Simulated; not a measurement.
Timings for C2H6AgN: LDA, CCSD(T) and more

C2H6AgN (SMILES C[N](C)[Ag]) has 10 atoms, and is taken here as neutral and with spin multiplicity 1. A run at the CCSD(T)/def2-TZVPP level (233 basis functions) needed 55 s, on 4 threads of an Intel Xeon 6975P-C (Granite Rapids). Every run below took under a minute.

Neighbour distances: Ag–N 2.06 Å, C–N 1.44 Å, C–H 1.09 to 1.10 Å. Single points, computed with an electronic-structure code. Settings: core potential. Each run used 4 threads of an Intel Xeon 6975P-C (Granite Rapids).

Method      Basis                       Energy (hartree)  Correlation energy (hartree)  HOMO–LUMO gap (eV)  Dipole (D)  Wall time  Notes
LDA         def2-TZVPP (233 functions)  −280.10946        –                             1.12                –           0.80 s
revPBE-D4   def2-TZVPP (233 functions)  −281.61621        –                             1.19                –           1.3 s
B97M-V      def2-TZVPP (233 functions)  −281.55277        –                             1.34                –           3.9 s
r²SCAN-D4   def2-TZVPP (233 functions)  −281.53879        –                             1.45                1.87        2.4 s      also forces
HSE06-D4    def2-TZVPP (233 functions)  −281.39484        –                             2.07                –           1.6 s
PBE0-D4     def2-TZVPP (233 functions)  −281.40366        –                             2.81                –           1.4 s
r²SCANh-D4  def2-TZVPP (233 functions)  −281.51405        –                             2.07                –           2.1 s
PBE-QIDH    def2-TZVPP (233 functions)  −281.32147        –                             –                   –           3.2 s      3 frozen orbitals
MP2         def2-QZVPP (439 functions)  −281.16184        −1.37345                      –                   –           12 s       3 frozen orbitals
RPA@PBE     def2-TZVPP (233 functions)  −281.57320        −1.85708                      –                   –           4.0 s      3 frozen orbitals
CCSD(T)     def2-TZVPP (233 functions)  −281.07356        −1.29419                      –                   –           55 s       3 frozen orbitals

On like hardware and at like settings, PBE-QIDH/def2-TZVPP took about 2.5 times as long as revPBE-D4/def2-TZVPP, RPA@PBE/def2-TZVPP about 3.0 times and CCSD(T)/def2-TZVPP about 42 times. No ratio to revPBE-D4/def2-TZVPP is drawn for r²SCAN-D4/def2-TZVPP or MP2/def2-QZVPP, since the runs differ in settings.

The CCSD(T)/def2-TZVPP run was launched with:
    dft run in.yaml --threads 4 --pin off --events-out ev --progress --plain --max-ram 10444MiB

Times are wall-clock times, each measured once on a shared host, where other jobs can slow it. The times of the program are those of a development build of December 2026. Unless noted, its times include a search for a lower state from other starts. Results belong to these settings; their convergence is not shown here.
